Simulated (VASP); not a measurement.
# What PBE and HSE06 cost for Cd3P

The system is a crystal of composition Cd3P. A run at the HSE06 level (4 atoms, 4×4×4 k mesh) took 58 min in VASP, with 1 MPI rank on an AMD EPYC 7R13 (Zen 3).

Cell: 4 atoms, space group Pm-3m, edges of 4.394 Å, angles of 90°, 21.21 Å³ per atom. Single points, run with VASP 6.6.1. Settings: no spin polarisation.

| Method | Basis | k mesh | Gap (eV) | Pressure (GPa) | Wall time | Hardware | Notes |
| --- | --- | --- | --- | --- | --- | --- | --- |
| PBE | PAW (Cd, P), 520 eV | 6×6×6 | none | −0.2 | 30 s | 1 MPI rank, Intel Xeon Platinum 8488C (Sapphire Rapids) |  |
| HSE06 | PAW (Cd, P), 400 eV | 4×4×4 | none | −2.3 | 58 min | 1 MPI rank, AMD EPYC 7R13 (Zen 3) | also fields on a grid |

No cost ratio is given, since the runs differ in hardware and settings. The time of HSE06 includes a first step with PBE, which took 24 s. A busy host probably lengthened the run of HSE06.

Each step of the HSE06 run was launched with `mpirun -np 1 vasp_std > vasp.out`.

Times are wall-clock times, each measured once on a shared host, where other jobs can slow it. The results hold for the settings shown, and need not be converged.
